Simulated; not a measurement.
# CeF3 at 8 levels of theory: results, times and hardware

CeF3 has 4 atoms, and is taken here as neutral and with spin multiplicity 2. A run at the CCSD(T)/def2-TZVP level (186 basis functions) finished in 18 min, on 4 threads of an Arm Neoverse V1, building on an earlier run.

Neighbour distances: Ce–F 2.06 Å. Single points, run with an electronic-structure code. Settings: unrestricted. Hardware for each run: 4 threads of an Arm Neoverse V1.

| Method | Basis | Energy (hartree) | Correlation energy (hartree) | Dipole (D) | Wall time | Notes |
| --- | --- | --- | --- | --- | --- | --- |
| PBE-D4 | def2-TZVP (186 functions) | −774.68226 | – | – | 9.0 s | no search from other starts; core potential; started from an earlier run |
| revPBE-D4 | def2-TZVP (186 functions) | −774.92432 | – | – | 9.5 s | no search from other starts; core potential; started from an earlier run |
| r²SCAN-D4 | def2-TZVP (186 functions) | −774.97290 | – | – | 24 s | no search from other starts; core potential; started from an earlier run |
| PBE0-D3(BJ) | ANO-RCC-VTZP (194 functions) | −9159.44905 | – | 5.66 | 96 s | also forces |
| ωB97X-V | def2-TZVP (186 functions) | −774.82367 | – | – | 50 s | no search from other starts; core potential; started from an earlier run |
| PBE-QIDH | def2-TZVP (186 functions) | −774.46918 | – | – | 19 s | 7 frozen orbitals; no search from other starts; core potential; started from an earlier run |
| RPA@PBE | def2-TZVP (186 functions) | −774.46611 | −2.27527 | – | 10 s | 7 frozen orbitals; no search from other starts; core potential; started from an earlier run |
| CCSD(T) | def2-TZVP (186 functions) | −773.93645 | −1.63722 | – | 18 min | 7 frozen orbitals; no search from other starts; core potential; started from an earlier run |

No ratio to PBE-D4/def2-TZVP is drawn for the higher levels, because of different settings or a start from an earlier run.

The CCSD(T)/def2-TZVP run was launched with `dft run in.yaml --threads 4 --pin off --events-out ev --progress --plain --max-ram 8704MiB`.

Times are wall-clock times, each measured once on a host shared with other jobs, which makes it rough. The program was a development build of December 2026, and later builds may differ in speed. Unless noted, its times include a search for a lower state from other starts. Results belong to these settings; their convergence is not shown here.
